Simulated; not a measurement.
# What HF and r²SCAN cost for GeHTeOCl

GeHTeOCl (SMILES [OH][Ge-]1[Cl+][Te]1) has 5 atoms, and is taken here as neutral and with spin multiplicity 1. A run at the r²SCAN-D4/def2-SVP level (95 basis functions) finished in 5.7 s, on 1 thread of an Intel Xeon at 2.5 GHz (Skylake/Cascade Lake). Every run below took under ten seconds.

Neighbour distances include: Ge–Te 2.72 Å, Te–Cl 2.43 Å, Ge–Cl 2.50 Å, Ge–O 1.76 Å. Single points, run with an electronic-structure code. Each one ran with 1 thread of an Intel Xeon at 2.5 GHz (Skylake/Cascade Lake).

| Method | Basis | Energy (hartree) | Wall time | Notes |
| --- | --- | --- | --- | --- |
| r²SCAN-D4 | def2-SVP (95 functions) | −2880.66835 | 5.7 s | no search from other starts; core potential |
| HF | STO-3G (60 functions) | −9127.91973 | 2.9 s |  |

No ratio is drawn from the two times, since the runs differ in settings.

The r²SCAN-D4/def2-SVP run was launched with `dft run input.yaml --threads 1 --pin off --max-ram 2610MiB --events-out events.jsonl --progress --plain --runs-dir runs`.

Times are wall-clock times, each measured once on a host shared with other jobs, which makes it rough. The program was a development build of December 2026, and later builds may differ in speed. Unless noted, its times include a search for a lower state from other starts. The results hold for the settings shown, and need not be converged.
